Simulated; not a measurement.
# What r²SCAN and CCSD(T) cost for C5H11PSi

C5H11PSi (SMILES P[SiH]1CC=CCC1) has 18 atoms, and is taken here as neutral and with spin multiplicity 1. A run at the CCSD(T)/def2-SVP level (161 basis functions) needed 44 s, on 4 threads of an Arm Neoverse V1. Every run below took under a minute.

Neighbour distances include: Si–P 2.27 Å, Si–C 1.88 to 1.89 Å, C–C 1.35 to 1.54 Å, P–H 1.43 Å. Single points, computed with an electronic-structure code. Each run used 4 threads of an Arm Neoverse V1.
- MP2 (def2-TZVPP, 393 functions; 15 frozen orbitals): 16 s; energy −826.61691 hartree, correlation energy −1.11460 hartree
- CCSD(T) (def2-SVP, 161 functions; 15 frozen orbitals): 44 s; energy −826.10025 hartree, correlation energy −1.02876 hartree

No cost ratio is given, since the runs differ in settings.

Another geometry was used too. Neighbour distances include: Si–P 2.25 Å, Si–C 1.90 to 1.91 Å, C–C 1.32 to 1.53 Å, P–H 1.38 Å. Single point, computed with an electronic-structure code. Settings: def2-SVP (161 functions); no search from other starts. r²SCAN-D4 took 3.3 s on 4 threads of an Arm Neoverse V1. Result: energy −827.48028 hartree.

The CCSD(T)/def2-SVP run was launched with `dft run input.yaml --threads 4 --pin off --max-ram 7830MiB --events-out events.jsonl --progress --plain --runs-dir runs`.

Times are wall-clock times, each measured once on a shared host, where other jobs can slow it. The times of the program are those of a development build of December 2026. Unless noted, its times include a search for a lower state from other starts. The results hold for the settings shown, and need not be converged.
